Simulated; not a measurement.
# The cost of calculations on Li6H6

Li6H6 has 12 atoms, and is taken here with a charge of +1 and with spin multiplicity 2. A run at the PBE0-D4/def2-TZVP level (120 basis functions) needed 15 s, on 4 threads of an Arm Neoverse V1. Every run below took under a minute.

Neighbour distances: Li–Li 2.52 to 3.03 Å, Li–H 1.79 to 1.89 Å. Single points, computed with an electronic-structure code. Settings: def2-TZVP (120 functions); unrestricted. Hardware for each run: 4 threads of an Arm Neoverse V1.

| Method | Energy (hartree) | Wall time | Notes |
| --- | --- | --- | --- |
| PBE-D4 | −48.37748 | 1.8 s | no search from other starts; started from an earlier run |
| r²SCAN-D4 | −48.49445 | 4.0 s | no search from other starts; started from an earlier run |
| PBE0-D4 | −48.39711 | 15 s |  |

No ratio to PBE-D4 is drawn for r²SCAN-D4 or PBE0-D4, because of different settings or a start from an earlier run.

The PBE0-D4 run was launched with `dft run in.yaml --threads 4 --pin off --events-out ev --progress --plain --max-ram 3916MiB`.

Each time is the wall time of a single run on a host shared with other jobs, which makes it rough. The times of the program are those of a development build of December 2026. Unless noted, its times include a search for a lower state from other starts. The results hold for the settings shown, and need not be converged.
